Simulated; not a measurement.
# CH4B2S at 2 levels of theory: results, times and hardware

CH4B2S (SMILES B1C=[BH-][SH+]1) has 8 atoms, and is taken here as neutral and with spin multiplicity 1. A run at the r²SCAN-D4/def2-SVP level (80 basis functions) finished in 2.3 s, on 2 threads of an Intel Xeon at 2.5 GHz (Skylake/Cascade Lake).

Neighbour distances include: B–S 1.95 Å, B–C 1.47 Å, S–H 1.35 Å, C–H 1.08 Å. Single points, computed with an electronic-structure code. Each one ran with 2 threads of an Intel Xeon at 2.5 GHz (Skylake/Cascade Lake).

| Method | Basis | Energy (hartree) | HOMO–LUMO gap (eV) | Wall time | Notes |
| --- | --- | --- | --- | --- | --- |
| r²SCAN-D4 | def2-SVP (80 functions) | −488.10492 | 4.84 | 2.3 s | no search from other starts |
| HF | STO-3G (28 functions) | −481.62381 | – | 0.43 s |  |

No cost ratio is given, since the runs differ in settings.

The r²SCAN-D4/def2-SVP run was launched with `dft run input.yaml --threads 2 --pin off --max-ram 4350MiB --events-out events.jsonl --progress --plain --runs-dir runs`.

Times are wall-clock times, each measured once on a shared host, where other jobs can slow it. The program was a development build of December 2026, and later builds may differ in speed. Unless noted, its times include a search for a lower state from other starts. The results hold for the settings shown, and need not be converged.
